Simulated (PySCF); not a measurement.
C5H4ClF2N at 2 levels of theory: results, times and hardware

C5H4ClF2N (SMILES FC(F)c1c[nH]cc1Cl) has 13 atoms, and is taken here as neutral and with spin multiplicity 1. A run at the BHandHLYP/cc-pVDZ level (150 basis functions) took 15 s in PySCF, on 1 thread of an Arm Neoverse N1. Every run below took under a minute.

Neighbour distances include: C–Cl 1.71 Å, C–F 1.36 Å, C–N 1.36 to 1.37 Å, C–C 1.37 to 1.49 Å. Single point, run with PySCF 2.14.0 (with in-house routines). Settings: cc-pVDZ (150 functions); density fitting; continuum solvent, chloroform. BHandHLYP took 15 s on 1 thread of an Arm Neoverse N1. Result: energy −907.37728 hartree, HOMO–LUMO gap 9.23 eV, dipole 6.89 D.

The geometry is the same as above. NMR calculation, computed with PySCF 2.14.0 (with in-house routines). Settings: pcSseg-1 (180 functions); density fitting; continuum solvent, chloroform. LDA took 19 s on 1 thread of an Arm Neoverse N1. Result: mean C shielding 57.1 ppm, mean H shielding 23.85 ppm, HOMO–LUMO gap 5.07 eV.

Each time is the wall time of a single run on a shared host, where other jobs can slow it. Results belong to these settings; their convergence is not shown here.
